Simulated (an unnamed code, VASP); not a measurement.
# How long does r²SCAN take for LiNbO3?

The system is a crystal of composition LiNbO3. A relaxation of cell and atoms at the r²SCAN+rVV10 level (10 atoms, 6×6×6 k mesh) took 12 s in the unnamed code, on 4 threads of an Arm Neoverse V1.

Starting cell: 10 atoms, space group Pm-3m, edges of 5.552 Å, angles of 60°, 12.10 Å³ per atom. Relaxation of cell and atoms, run with the unnamed code. Settings: plane waves to 500 eV with PAW; a 6×6×6 k mesh; no spin polarisation. r²SCAN+rVV10 took 12 s on 4 threads of an Arm Neoverse V1. Result: relaxed volume 12.12 Å³/atom, gap 2.13 eV.

The cell is the same as at the start above. Single point, computed with VASP 6.6.1. Settings: plane waves to 520 eV with PAW (Li_sv, Nb_sv, O); a 6×6×6 k mesh; no spin polarisation; PBEsol. Result: gap 1.66 eV.

A busy host probably lengthened the run of PBEsol.

The r²SCAN+rVV10 run was launched with `dft run input.yaml --threads 4 --pin off --max-ram 4608MiB --backend cpu --events-out ev --progress --plain --runs-dir out`.

Each time is the wall time of a single run on a host shared with other jobs, which makes it rough. The unnamed code was a development build of December 2026, and later builds may differ in speed. Gaps are read on the k mesh, which can miss the band edges. Results belong to these settings; their convergence is not shown here.
